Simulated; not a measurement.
# Timings for C2HFSn: r²SCAN, CCSD(T) and more

C2HFSn (SMILES F[C]1=[Sn]=[CH]1) has 5 atoms, and is taken here as neutral and with spin multiplicity 1. A run at the CCSD(T)/def2-TZVPP level (157 basis functions) needed 3.2 min, on 1 thread of an AMD EPYC (Zen 3).

Neighbour distances: Sn–C 2.16 to 2.18 Å, C–F 1.34 Å, C–C 1.35 Å, C–H 1.10 Å. Single points, run with an electronic-structure code. Settings: core potential. Each run used 1 thread of an AMD EPYC (Zen 3).

| Method | Basis | Energy (hartree) | Correlation energy (hartree) | HOMO–LUMO gap (eV) | Dipole (D) | Wall time | Notes |
| --- | --- | --- | --- | --- | --- | --- | --- |
| PBE0 | def2-TZVPD (179 functions) | −390.77285 | – | 4.57 | 2.36 | 19 s | also forces |
| CCSD(T) | def2-TZVPP (157 functions) | −389.99117 | −0.89716 | – | – | 3.2 min | 7 frozen orbitals |

No ratio is drawn from the two times, since the runs differ in settings.

Another geometry was used too. Neighbour distances: Sn–C 2.13 to 2.15 Å, C–F 1.34 Å, C–C 1.34 Å, C–H 1.08 Å. Single point, run with an electronic-structure code. Settings: def2-SVP (73 functions); no search from other starts; core potential. r²SCAN-D4 took 4.8 s on 1 thread of an AMD EPYC (Zen 3). Result: energy −390.72974 hartree, HOMO–LUMO gap 3.28 eV.

The CCSD(T)/def2-TZVPP run was launched with `dft run input.yaml --threads 1 --pin off --max-ram 2610MiB --events-out events.jsonl --progress --plain --runs-dir runs`.

Times are wall-clock times, each measured once on a shared host, where other jobs can slow it. The program was a development build of December 2026, and later builds may differ in speed. Unless noted, its times include a search for a lower state from other starts. The results hold for the settings shown, and need not be converged.
